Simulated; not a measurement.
# How long does CCSD(T) take for CH2ClGeSi?

CH2ClGeSi (SMILES Cl[SiH][CH]=[Ge]) has 6 atoms, and is taken here as neutral and with spin multiplicity 2. A run at the CCSD(T)/def2-SVP level (92 basis functions) needed 20 s, on 2 threads of an Intel Xeon at 2.7 GHz. Every run below took under a minute.

Neighbour distances include: Ge–C 1.85 Å, Si–Cl 2.19 Å, Si–C 1.80 Å, Si–H 1.50 Å. Single points, run with an electronic-structure code. Settings: unrestricted. Each run used 2 threads of an Intel Xeon at 2.7 GHz.

| Method | Basis | Energy (hartree) | Correlation energy (hartree) | Dipole (D) | Wall time | Notes |
| --- | --- | --- | --- | --- | --- | --- |
| PBE0 | def2-TZVPD (198 functions) | −2865.42546 | – | 1.41 | 12 s | also forces |
| MP2 | def2-TZVPP (191 functions) | −2863.50221 | −0.66235 | – | 21 s | 20 frozen orbitals |
| CCSD(T) | def2-SVP (92 functions) | −2862.86930 | −0.59814 | – | 20 s | 20 frozen orbitals |

No ratio to PBE0/def2-TZVPD is drawn for MP2/def2-TZVPP or CCSD(T)/def2-SVP, since the runs differ in settings. ⟨S²⟩ of the unrestricted determinant reaches 1.03, against 0.75 for a pure spin state.

The CCSD(T)/def2-SVP run was launched with `dft run input.yaml --threads 2 --pin off --max-ram 4350MiB --events-out events.jsonl --progress --plain --runs-dir runs`.

Each time is the wall time of a single run on a shared host, where other jobs can slow it. The program was a development build of December 2026, and later builds may differ in speed. Unless noted, its times include a search for a lower state from other starts. The results hold for the settings shown, and need not be converged.
